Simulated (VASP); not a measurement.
# What PBE and r²SCAN cost for PmN

The system is a crystal of composition PmN. A run at the r²SCAN level (2 atoms, 8×8×8 k mesh) took 12 min in VASP, with 1 MPI rank on an Intel Xeon Platinum 8488C (Sapphire Rapids).

Cell: 2 atoms, space group R-3m, edges of 4.388 Å, angles of 34.3°, 11.95 Å³ per atom. Single points with forces, stress and populations, computed with VASP 6.6.1. Settings: spin-polarised.
- PBE (plane waves to 600 eV with PAW (N, Pm); 12×12×12 mesh): 22 min with 1 MPI rank on an AMD EPYC (Zen 3); no gap, pressure 37.3 GPa, net moment 4.18 μB
- r²SCAN (plane waves to 520 eV with PAW (N, Pm); 8×8×8 mesh): 12 min with 1 MPI rank on an Intel Xeon Platinum 8488C (Sapphire Rapids); no gap, pressure 49.3 GPa, net moment 4.79 μB

No cost ratio is given, since the runs differ in hardware and settings.

The r²SCAN run was launched with `mpirun -np 1 vasp_std > vasp.out`.

Times are wall-clock times, each measured once on a shared host, where other jobs can slow it. Some runs may not have reached the lowest state. The results hold for the settings shown, and need not be converged.
